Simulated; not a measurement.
# Al2H2O2Cl2F2: results and run times by method

Al2H2O2Cl2F2 has 10 atoms, and is taken here as neutral and with spin multiplicity 1. A run at the CCSD(T)/def2-SVP level (138 basis functions) took 32 s, on 2 threads of an Intel Xeon Platinum 8488C (Sapphire Rapids). Every run below took under a minute.

Neighbour distances include: Al–Cl 2.10 Å, Al–Al 2.80 Å, Al–F 1.66 Å, Al–O 1.83 to 1.84 Å. Single points, run with an electronic-structure code. Hardware for each run: 2 threads of an Intel Xeon Platinum 8488C (Sapphire Rapids).

| Method | Basis | Energy (hartree) | Correlation energy (hartree) | HOMO–LUMO gap (eV) | Dipole (D) | Wall time | Notes |
| --- | --- | --- | --- | --- | --- | --- | --- |
| PBE0 | def2-SVPD (210 functions) | −1755.56287 | – | 7.96 | 0.22 | 14 s | also forces |
| MP2 | def2-TZVPP (320 functions) | −1754.85456 | −1.50561 | – | – | 18 s | 24 frozen orbitals |
| CCSD(T) | def2-SVP (138 functions) | −1753.60487 | −1.18566 | – | – | 32 s | 24 frozen orbitals |

No ratio to PBE0/def2-SVPD is drawn for MP2/def2-TZVPP or CCSD(T)/def2-SVP, since the runs differ in settings.

Another geometry was used too. Neighbour distances include: Al–Cl 2.02 Å, Al–Al 2.73 Å, Al–F 1.64 Å, Al–O 1.79 to 1.87 Å. Single point, computed with an electronic-structure code. Settings: def2-SVP (138 functions); no search from other starts. r²SCAN-D4 took 3.3 s on 2 threads of an Intel Xeon Platinum 8488C (Sapphire Rapids). Result: energy −1756.13349 hartree, HOMO–LUMO gap 7.58 eV.

The CCSD(T)/def2-SVP run was launched with `dft run input.yaml --threads 2 --pin off --max-ram 6090MiB --events-out events.jsonl --progress --plain --runs-dir runs`.

Each time is the wall time of a single run on a shared host, where other jobs can slow it. The program was a development build of December 2026, and later builds may differ in speed. Unless noted, its times include a search for a lower state from other starts. Results belong to these settings; their convergence is not shown here.
